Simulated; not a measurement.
# How long does PBE0 take for C2H4Al2?

C2H4Al2 (SMILES C=[C]1[AlH][AlH]1) has 8 atoms, and is taken here as neutral and with spin multiplicity 1. A geometry optimisation at the PBE0-D4/def2-TZVP level (160 basis functions) needed 68 s, on 2 threads of an Arm Neoverse V1. Every run below took under five minutes.

Neighbour distances include: Al–Al 2.50 Å, Al–C 2.09 Å, C–C 1.34 Å, Al–H 1.63 Å. Single points, run with an electronic-structure code. Hardware for each run: 2 threads of an Intel Xeon at 2.5 GHz (Skylake/Cascade Lake).

| Method | Basis | Energy (hartree) | HOMO–LUMO gap (eV) | Wall time | Notes |
| --- | --- | --- | --- | --- | --- |
| r²SCAN-D4 | def2-SVP (84 functions) | −563.03995 | 1.44 | 3.3 s | no search from other starts |
| HF | STO-3G (32 functions) | −554.92465 | – | 0.86 s |  |

No cost ratio is given, since the runs differ in settings.

Neighbour distances at the start include: Al–Al 2.40 Å, Al–C 1.88 to 2.05 Å, C–C 1.36 Å, Al–H 1.59 to 1.60 Å. Geometry optimisation, run with an electronic-structure code. Settings: def2-TZVP (160 functions). PBE0-D4 took 68 s on 2 threads of an Arm Neoverse V1. Result: energy −563.09931 hartree, dipole 0.80 D.

The PBE0-D4/def2-TZVP run was launched with `dft run in.yaml --threads 2 --pin off --events-out ev --progress --plain --max-ram 4352MiB`.

Each time is the wall time of a single run on a shared host, where other jobs can slow it. The times of the program are those of a development build of December 2026. Unless noted, its times include a search for a lower state from other starts. Results belong to these settings; their convergence is not shown here.
